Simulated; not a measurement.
The cost of calculations on Ge4H5

Ge4H5 has 9 atoms, and is taken here with a charge of −1 and with spin multiplicity 3, which need not be its ground state. A run at the PBE0-D4/def2-TZVPD level (261 basis functions) finished in 19 s, on 4 threads of an Arm Neoverse V1.

Neighbour distances: Ge–Ge 2.44 to 2.45 Å, Ge–H 1.54 to 1.56 Å. Single points, run with an electronic-structure code. Settings: def2-TZVPD (261 functions); unrestricted; no search from other starts. Hardware for each run: 4 threads of an Arm Neoverse V1.

Method   Energy (hartree)  Wall time  Notes
PBE-D4   −8309.80189       9.5 s      started from an earlier run
PBE0-D4  −8310.01408       19 s

No ratio is drawn from the two times, since the runs differ in settings. The highest filled level lies above zero in at least one run, where the extra charge is then held only by the finite basis.

The PBE0-D4 run was launched with:
    dft run in.yaml --threads 4 --pin off --events-out ev --progress --plain --max-ram 4787MiB

Each time is the wall time of a single run on a shared host, where other jobs can slow it. The times of the program are those of a development build of December 2026. Results belong to these settings; their convergence is not shown here.
